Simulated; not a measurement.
# How long does r²SCAN take for C6H5S2?

C6H5S2 (SMILES C1=CC1[c+]1sccs1) has 13 atoms, and is taken here with a charge of +1 and with spin multiplicity 1. A run at the r²SCAN-D4/def2-SVP level (145 basis functions) needed 2.0 s, on 4 threads of an Arm Neoverse V2. Every run below took under ten seconds.

Neighbour distances: C–S 1.70 to 1.72 Å, C–C 1.30 to 1.50 Å, C–H 1.06 to 1.09 Å. Single points, run with an electronic-structure code. Hardware for each run: 4 threads of an Arm Neoverse V2.

| Method | Basis | Energy (hartree) | Wall time | Notes |
| --- | --- | --- | --- | --- |
| r²SCAN-D4 | def2-SVP (145 functions) | −1027.06053 | 2.0 s | no search from other starts |
| HF | STO-3G (53 functions) | −1013.40503 | 0.20 s |  |

No cost ratio is given, since the runs differ in settings.

The r²SCAN-D4/def2-SVP run was launched with `dft run input.yaml --threads 4 --pin off --max-ram 7830MiB --events-out events.jsonl --progress --plain --runs-dir runs`.

Times are wall-clock times, each measured once on a host shared with other jobs, which makes it rough. The program was a development build of December 2026, and later builds may differ in speed. Unless noted, its times include a search for a lower state from other starts. Results belong to these settings; their convergence is not shown here.
